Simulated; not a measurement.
# Timings for CHAlBCl: r²SCAN, CCSD(T) and more

CHAlBCl (SMILES B=[C-][Al+][Cl]) has 5 atoms, and is taken here as neutral and with spin multiplicity 1. A run at the CCSD(T)/def2-TZVPP level (160 basis functions) took 9.9 s, on 1 thread of an Intel Xeon Platinum 8488C (Sapphire Rapids). Every run below took under a minute.

Neighbour distances: Al–Cl 2.03 Å, Al–C 1.83 Å, B–C 1.35 Å, B–H 1.15 Å. Single points, computed with an electronic-structure code. Hardware for each run: 1 thread of an Intel Xeon Platinum 8488C (Sapphire Rapids).
- r²SCAN-D4 (def2-SVP, 69 functions; no search from other starts): 1.1 s; energy −765.77808 hartree
- HF (STO-3G, 29 functions): 0.12 s; energy −755.85561 hartree

No cost ratio is given, since the runs differ in settings.

Another geometry was used too. Neighbour distances: Al–Cl 2.07 Å, Al–C 1.75 Å, B–C 1.36 Å, B–H 1.19 Å. Single point, computed with an electronic-structure code. Settings: def2-TZVPP (160 functions). CCSD(T) (12 frozen orbitals) took 9.9 s on 1 thread of an Intel Xeon Platinum 8488C (Sapphire Rapids). Result: energy −765.11051 hartree, correlation energy −0.55284 hartree.

The CCSD(T)/def2-TZVPP run was launched with `dft run input.yaml --threads 1 --pin off --max-ram 2610MiB --events-out events.jsonl --progress --plain --runs-dir runs`.

Times are wall-clock times, each measured once on a host shared with other jobs, which makes it rough. The times of the program are those of a development build of December 2026. Unless noted, its times include a search for a lower state from other starts. Results belong to these settings; their convergence is not shown here.
